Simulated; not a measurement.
# Timings for C2H10GeSi: PBE, PBE0 and more

C2H10GeSi has 14 atoms, and is taken here as neutral and with spin multiplicity 3, which need not be its ground state. A run at the PBE0-D4/def2-TZVP level (207 basis functions) took 33 s, on 4 threads of an Intel Xeon at 2.5 GHz. Every run below took under a minute.

Neighbour distances include: Ge–Si 2.38 Å, Ge–C 1.96 Å, Ge–H 1.55 Å, Si–H 1.50 Å. Single points, computed with an electronic-structure code. Settings: def2-TZVP (207 functions); unrestricted; no search from other starts. Each run used 4 threads of an Intel Xeon at 2.5 GHz.

| Method | Energy (hartree) | Wall time | Notes |
| --- | --- | --- | --- |
| PBE-D4 | −2447.96679 | 16 s | started from an earlier run |
| r²SCAN-D4 | −2448.46025 | 29 s | started from an earlier run |
| PBE0-D4 | −2448.06373 | 33 s |  |

No ratio to PBE-D4 is drawn for r²SCAN-D4 or PBE0-D4, because of different settings or a start from an earlier run.

The PBE0-D4 run was launched with `dft run in.yaml --threads 4 --pin off --events-out ev --progress --plain --max-ram 4787MiB`.

Times are wall-clock times, each measured once on a host shared with other jobs, which makes it rough. The program was a development build of December 2026, and later builds may differ in speed. The results hold for the settings shown, and need not be converged.
